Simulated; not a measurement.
Timings for AlBSiH5Cl: HF and r²SCAN

AlBSiH5Cl has 9 atoms, and is taken here as neutral and with spin multiplicity 1. A run at the r²SCAN-D4/def2-SVP level (93 basis functions) needed 1.5 s, on 2 threads of an Intel Xeon Platinum 8259CL (Cascade Lake).

Neighbour distances include: Al–Cl 2.03 Å, Al–Si 2.40 Å, B–Si 2.02 Å, Si–H 1.49 Å. Single points, run with an electronic-structure code. Each one ran with 2 threads of an Intel Xeon Platinum 8259CL (Cascade Lake).

Method     Basis                    Energy (hartree)  HOMO–LUMO gap (eV)  Wall time  Notes
r²SCAN-D4  def2-SVP (93 functions)  −1019.55563       3.89                1.5 s      no search from other starts
HF         STO-3G (37 functions)    −1006.50209       –                   0.20 s

No cost ratio is given, since the runs differ in settings.

The r²SCAN-D4/def2-SVP run was launched with:
    dft run input.yaml --threads 2 --pin off --max-ram 4350MiB --events-out events.jsonl --progress --plain --runs-dir runs

Each time is the wall time of a single run on a host shared with other jobs, which makes it rough. The times of the program are those of a development build of December 2026. Unless noted, its times include a search for a lower state from other starts. The results hold for the settings shown, and need not be converged.
